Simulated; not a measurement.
Timings for CH3SSi: PBE, CCSD(T) and more

CH3SSi has 6 atoms, and is taken here as neutral and with spin multiplicity 2. A run at the CCSD(T)/def2-TZVPP level (157 basis functions) took 46 s, on 2 threads of an Intel Xeon Platinum 8488C (Sapphire Rapids). Every run below took under a minute.

Neighbour distances: C–S 1.82 Å, Si–C 1.89 Å, S–H 1.35 Å, C–H 1.10 Å. Single points, computed with an electronic-structure code. Settings: def2-TZVPP (157 functions); unrestricted. Each one ran with 2 threads of an Intel Xeon Platinum 8488C (Sapphire Rapids).

Method     Energy (hartree)  Correlation energy (hartree)  Wall time  Notes
PBE-D4     −727.16730        –                             6.5 s
r²SCAN-D4  −727.45401        –                             11 s
B3LYP-D4   −727.58477        –                             8.0 s
PBE0-D4    −727.23036        –                             8.0 s
ωB97M-V    −727.47137        –                             19 s
CCSD(T)    −726.52615        −0.49339                      46 s       11 frozen orbitals

No ratio to PBE-D4 is drawn for the higher levels, because of different settings or searches for a lower state.

The CCSD(T) run was launched with:
    dft run in.yaml --threads 2 --pin off --events-out ev --progress --plain --max-ram 4352MiB

Times are wall-clock times, each measured once on a host shared with other jobs, which makes it rough. The program was a development build of December 2026, and later builds may differ in speed. Unless noted, its times include a search for a lower state from other starts. Results belong to these settings; their convergence is not shown here.
